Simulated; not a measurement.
# What PBE and r²SCAN cost for LiNiZn2

The system is a crystal of composition LiNiZn2. A relaxation of cell and atoms at the r²SCAN level (4 atoms, 14×14×14 k mesh) finished in 1.9 min, on 1 thread of an Arm Neoverse V1.

Starting cell: 4 atoms, space group Fm-3m, edges of 4.152 Å, angles of 60°, 12.66 Å³ per atom. Relaxations of cell and atoms, run with an electronic-structure code. Settings: a 14×14×14 k mesh; no spin polarisation. Hardware for each run: 1 thread of an Arm Neoverse V1.

| Method | Basis | Relaxed volume (Å³/atom) | Gap (eV) | Wall time |
| --- | --- | --- | --- | --- |
| PBE | PAW, 420 eV | 12.68 | none | 30 s |
| r²SCAN | PAW, 500 eV | 12.18 | none | 1.9 min |

No ratio is drawn from the two times, since the runs differ in settings.

The r²SCAN run was launched with `dft run input.yaml --threads 1 --pin off --max-ram 2560MiB --backend cpu --events-out ev --progress --plain --runs-dir out`.

Each time is the wall time of a single run on a host shared with other jobs, which makes it rough. The times of the program are those of a development build of December 2026. Results belong to these settings; their convergence is not shown here.
